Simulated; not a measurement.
# C2HCl2F2: results and run times by method

C2HCl2F2 (SMILES Cl.F[C][C]F.[Cl]) has 7 atoms, and is taken here as neutral and with spin multiplicity 2. A run at the r²SCAN-D4/def2-SVP level (97 basis functions) finished in 1.0 s, on 2 threads of an AMD EPYC 9R45 (Zen 5).

Neighbour distances: C–F 1.28 to 1.29 Å, C–C 1.20 Å, Cl–H 1.29 Å. No bond of normal length joins C2F2, HCl and Cl, which come within 2.24 Å. Single points, computed with an electronic-structure code. Settings: unrestricted. Each one ran with 2 threads of an AMD EPYC 9R45 (Zen 5).

| Method | Basis | Energy (hartree) | Wall time | Notes |
| --- | --- | --- | --- | --- |
| r²SCAN-D4 | def2-SVP (97 functions) | −1196.00081 | 1.0 s | no search from other starts |
| HF | STO-3G (39 functions) | −1180.40637 | 0.60 s |  |

No cost ratio is given, since the runs differ in settings.

The r²SCAN-D4/def2-SVP run was launched with `dft run input.yaml --threads 2 --pin off --max-ram 4350MiB --events-out events.jsonl --progress --plain --runs-dir runs`.

Each time is the wall time of a single run on a shared host, where other jobs can slow it. The times of the program are those of a development build of December 2026. Unless noted, its times include a search for a lower state from other starts. The results hold for the settings shown, and need not be converged.
